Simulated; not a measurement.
# The cost of calculations on Zr3O6

Zr3O6 has 9 atoms, and is taken here with a charge of −1 and with spin multiplicity 4, which need not be its ground state. A run at the MP2/def2-SVPD level (240 basis functions) took 29 s, on 4 threads of an Intel Xeon Platinum 8259CL (Cascade Lake), building on an earlier run. Every run below took under five minutes.

Neighbour distances: Zr–Zr 3.32 to 3.57 Å, Zr–O 1.81 to 2.01 Å. Single points, computed with an electronic-structure code. Settings: unrestricted; no search from other starts; core potential; started from an earlier run. Hardware for each run: 4 threads of an Intel Xeon Platinum 8259CL (Cascade Lake).
- PBE-D4 (def2-TZVPD, 360 functions): 44 s; energy −592.81779 hartree
- r²SCAN-D4 (def2-TZVPD, 360 functions): 85 s; energy −593.06931 hartree
- HF (def2-TZVPD, 360 functions): 2.3 min; energy −589.42331 hartree
- PBE0-D4 (def2-TZVPD, 360 functions): 2.4 min; energy −592.66889 hartree
- r²SCAN0-D4 (def2-TZVPD, 360 functions): 3.1 min; energy −592.84300 hartree
- MP2 (def2-SVPD, 240 functions; 6 frozen orbitals): 29 s; energy −590.82253 hartree, correlation energy −1.95754 hartree

No ratio to PBE-D4/def2-TZVPD is drawn for the higher levels, because of different settings or a start from an earlier run.

The MP2/def2-SVPD run was launched with `dft run in.yaml --threads 4 --pin off --events-out ev --progress --plain --max-ram 6963MiB`.

Times are wall-clock times, each measured once on a host shared with other jobs, which makes it rough. The program was a development build of December 2026, and later builds may differ in speed. The results hold for the settings shown, and need not be converged.
